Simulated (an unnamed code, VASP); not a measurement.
How long does r²SCAN take for TiAl30?

The system is a supercell of composition TiAl30. A relaxation of the atoms at the r²SCAN level (31 atoms, 2×2×2 k mesh) took 96 s in the unnamed code, on 4 threads of an Arm Neoverse V1.

Starting cell: 31 atoms, edges of 8.100 Å, angles of 90°, 17.14 Å³ per atom. Relaxation of the atoms, run with the unnamed code. Further output: fields on a grid. Settings: plane waves to 500 eV with PAW (an earlier set); a 2×2×2 k mesh; no spin polarisation. r²SCAN took 96 s on 4 threads of an Arm Neoverse V1. Result: no gap.

Starting cell: 31 atoms, edges of 8.100 Å, angles of 90°, 17.14 Å³ per atom. Its atoms' positions may differ from those above. Relaxation of the atoms, run with VASP 6.6.1. Settings: plane waves to 520 eV with PAW (Al, Ti_sv); a 3×3×3 k mesh; no spin polarisation; PBE-D3(BJ). Result: no gap.

A busy host probably lengthened the run of PBE-D3(BJ).

The r²SCAN run was launched with:
    dft run input.yaml --threads 4 --pin off --max-ram 10240MiB --backend cpu --events-out ev --progress --plain --runs-dir out

Each time is the wall time of a single run on a shared host, where other jobs can slow it. The unnamed code was a development build of December 2026, and later builds may differ in speed. The results hold for the settings shown, and need not be converged.
